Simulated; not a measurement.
# C2H6O3: results and run times by method

C2H6O3 (SMILES COC(O)O) has 11 atoms, and is taken here as neutral and with spin multiplicity 1. A run at the CCSD(T)/def2-TZVPP level (239 basis functions) finished in 2.7 min, on 4 threads of an Arm Neoverse V1. Every run below took under five minutes.

Neighbour distances: C–O 1.38 to 1.41 Å, O–H 0.96 to 0.97 Å, C–H 1.09 to 1.10 Å. Single points, run with an electronic-structure code. Hardware for each run: 4 threads of an Arm Neoverse V1.

| Method | Basis | Energy (hartree) | Correlation energy (hartree) | HOMO–LUMO gap (eV) | Dipole (D) | Wall time | Notes |
| --- | --- | --- | --- | --- | --- | --- | --- |
| BLYP-D4 | def2-TZVPP (239 functions) | −305.55502 | – | 6.84 | – | 1.9 s |  |
| revPBE-D4 | def2-TZVPP (239 functions) | −305.54299 | – | 6.97 | – | 1.9 s |  |
| B97M-V | def2-TZVPP (239 functions) | −305.54933 | – | 7.76 | – | 8.0 s |  |
| r²SCAN-D4 | def2-TZVPP (239 functions) | −305.46376 | – | 8.10 | 1.66 | 4.0 s | also forces |
| BHLYP-D4 | def2-TZVPP (239 functions) | −305.46420 | – | 11.78 | – | 2.5 s |  |
| HSE06-D4 | def2-TZVPP (239 functions) | −305.27669 | – | 8.75 | – | 2.6 s |  |
| PBE0-D4 | def2-TZVPP (239 functions) | −305.29168 | – | 9.53 | – | 2.4 s |  |
| B2PLYP | def2-TZVPP (239 functions) | −305.40196 | – | – | – | 4.3 s | 5 frozen orbitals |
| MP2 | def2-QZVPP (465 functions) | −305.09853 | −1.14071 | – | – | 27 s | 5 frozen orbitals |
| RPA@PBE | def2-TZVPP (239 functions) | −305.54159 | −1.65635 | – | – | 4.8 s | 5 frozen orbitals |
| CCSD(T) | def2-TZVPP (239 functions) | −305.06867 | −1.12509 | – | – | 2.7 min | 5 frozen orbitals |

With matching settings and hardware, B2PLYP/def2-TZVPP took about 2.3 times as long as BLYP-D4/def2-TZVPP, RPA@PBE/def2-TZVPP about 2.5 times and CCSD(T)/def2-TZVPP about 85 times. No ratio to BLYP-D4/def2-TZVPP is drawn for r²SCAN-D4/def2-TZVPP or MP2/def2-QZVPP, since the runs differ in settings.

The CCSD(T)/def2-TZVPP run was launched with `dft run in.yaml --threads 4 --pin off --events-out ev --progress --plain --max-ram 10444MiB`.

Times are wall-clock times, each measured once on a host shared with other jobs, which makes it rough. The times of the program are those of a development build of December 2026. Unless noted, its times include a search for a lower state from other starts. Results belong to these settings; their convergence is not shown here.
